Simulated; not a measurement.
The cost of calculations on C2H5BOSe

C2H5BOSe has 10 atoms, and is taken here as neutral and with spin multiplicity 1. A run at the CCSD(T)/def2-TZVPP level (242 basis functions) needed 3.9 min, on 4 threads of an Arm Neoverse V1.

Neighbour distances include: C–Se 1.78 Å, B–Se 2.35 Å, C–O 1.39 Å, C–C 1.46 Å. Single points, run with an electronic-structure code. Hardware for each run: 4 threads of an Arm Neoverse V1.

Method        Basis                       Energy (hartree)  Correlation energy (hartree)  HOMO–LUMO gap (eV)  Dipole (D)  Wall time  Notes
BLYP-D4       def2-TZVPP (242 functions)  −2580.86529       –                             2.78                –           2.6 s
revPBE-D4     def2-TZVPP (242 functions)  −2580.64876       –                             2.82                –           2.3 s
B97M-V        def2-TZVPP (242 functions)  −2580.42192       –                             3.21                –           11 s
r²SCAN-D4     def2-TZVPP (242 functions)  −2580.76171       –                             3.11                0.75        5.5 s      also forces
CAM-B3LYP-D4  def2-TZVPP (242 functions)  −2580.90909       –                             7.01                –           4.2 s
HSE06-D4      def2-TZVPP (242 functions)  −2580.37472       –                             3.93                –           3.8 s
PBE0-D4       def2-TZVPP (242 functions)  −2580.38162       –                             4.70                –           3.5 s
B2PLYP        def2-TZVPP (242 functions)  −2580.34499       –                             –                   –           8.0 s      13 frozen orbitals
MP2           def2-QZVPP (467 functions)  −2579.39996       −1.29552                      –                   –           43 s       13 frozen orbitals
RPA@PBE       def2-TZVPP (242 functions)  −2579.48509       −1.50346                      –                   –           9.0 s      13 frozen orbitals
CCSD(T)       def2-TZVPP (242 functions)  −2579.06480       −1.01577                      –                   –           3.9 min    13 frozen orbitals

On like hardware and at like settings, B2PLYP/def2-TZVPP took about 3.1 times as long as BLYP-D4/def2-TZVPP, RPA@PBE/def2-TZVPP about 3.5 times and CCSD(T)/def2-TZVPP about 91 times. No ratio to BLYP-D4/def2-TZVPP is drawn for r²SCAN-D4/def2-TZVPP or MP2/def2-QZVPP, since the runs differ in settings.

The CCSD(T)/def2-TZVPP run was launched with:
    dft run in.yaml --threads 4 --pin off --events-out ev --progress --plain --max-ram 10444MiB

Each time is the wall time of a single run on a shared host, where other jobs can slow it. The program was a development build of December 2026, and later builds may differ in speed. Unless noted, its times include a search for a lower state from other starts. Results belong to these settings; their convergence is not shown here.
